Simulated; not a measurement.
# The cost of calculations on Ni

The system is a periodic cell of composition Ni. A run at the r²SCAN level (27 atoms, 5×5×5 k mesh) needed 1.9 min, on 8 threads of an Intel Xeon at 2.7 GHz. Every run below took under five minutes.

Cell: 27 atoms, space group Fm-3m, edges of 7.347 Å, angles of 60°, 10.39 Å³ per atom. Single point with forces, stress and populations, computed with an electronic-structure code. Settings: plane waves to 420 eV with PAW; an 8×8×8 k mesh; spin-polarised. PBEsol took 2.3 min on 8 threads of an Intel Xeon Platinum 8375C (Ice Lake). Result: no gap, pressure 0.0 GPa, net moment 17.57 μB.

Another cell: 27 atoms, space group Fm-3m, edges of 7.379 Å, angles of 60°, 10.52 Å³ per atom. Single point with forces, stress, populations and fields on a grid, computed with an electronic-structure code. Settings: plane waves to 500 eV with PAW; a 5×5×5 k mesh; spin-polarised. r²SCAN took 1.9 min on 8 threads of an Intel Xeon at 2.7 GHz. Result: no gap, pressure −0.5 GPa, net moment 19.22 μB.

The r²SCAN run was launched with `dft run input.yaml --threads 8 --pin off --max-ram 20480MiB --backend cpu --events-out ev --progress --plain --runs-dir out`.

Each time is the wall time of a single run on a host shared with other jobs, which makes it rough. The times of the program are those of a development build of December 2026. With spin, its times can include a search for a lower state. Some runs may not have reached the lowest state. Results belong to these settings; their convergence is not shown here.
